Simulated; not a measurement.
C96H12 at 3 levels of theory: results, times and hardware

The system is a slab of composition C96H12. A run at the r²SCAN level (108 atoms, 2×2×1 k mesh) needed 1.8 min, on 8 threads of an Intel Xeon Platinum 8375C (Ice Lake).

Cell: 108 atoms, edges of 14.760, 14.760 and 18.000 Å, angles of 90°, 90° and 120°. Single points with forces, computed with an electronic-structure code. Settings: a 2×2×1 k mesh; no spin polarisation. Each one ran with 8 threads of an Intel Xeon Platinum 8375C (Ice Lake).

Method  Basis        Gap (eV)  Largest force (eV/Å)  Wall time
LDA     PAW, 420 eV  none      0.612                 31 s
PBE     PAW, 420 eV  none      0.054                 36 s
r²SCAN  PAW, 500 eV  none      0.238                 1.8 min

No ratio to PBE is drawn for r²SCAN, since the runs differ in settings.

The r²SCAN run was launched with:
    dft run input.yaml --threads 8 --pin off --max-ram 24576MiB --backend cpu --events-out ev --progress --plain --runs-dir out

Each time is the wall time of a single run on a host shared with other jobs, which makes it rough. The times of the program are those of a development build of December 2026. Results belong to these settings; their convergence is not shown here.
